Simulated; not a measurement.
# C5H4ClFN2 at 2 levels of theory: results, times and hardware

C5H4ClFN2 (SMILES Cc1nc(F)ncc1Cl) has 13 atoms, and is taken here as neutral and with spin multiplicity 3, which need not be its ground state. A run at the PBE0/def2-SVPD level (222 basis functions) finished in 1.9 min, on 4 threads of an Arm Neoverse V1.

Neighbour distances include: C–Cl 1.74 Å, C–F 1.33 Å, C–N 1.33 to 1.35 Å, C–C 1.40 to 1.50 Å. Single point, run with an electronic-structure code. Settings: def2-SVPD (222 functions); unrestricted. PBE0 took 1.9 min on 4 threads of an Arm Neoverse V1. Result: energy −861.34090 hartree.

Another geometry was used too. Neighbour distances include: C–Cl 1.72 Å, C–F 1.32 Å, C–N 1.31 to 1.33 Å, C–C 1.39 to 1.49 Å. Single point, run with an electronic-structure code. Settings: def2-SVP (150 functions); unrestricted; no search from other starts. r²SCAN-D4 took 5.4 s on 4 threads of an Arm Neoverse V1. Result: energy −861.67377 hartree.

The PBE0/def2-SVPD run was launched with `dft run input.yaml --threads 4 --pin off --max-ram 7830MiB --events-out events.jsonl --progress --plain --runs-dir runs`.

Times are wall-clock times, each measured once on a shared host, where other jobs can slow it. The program was a development build of December 2026, and later builds may differ in speed. Unless noted, its times include a search for a lower state from other starts. Results belong to these settings; their convergence is not shown here.
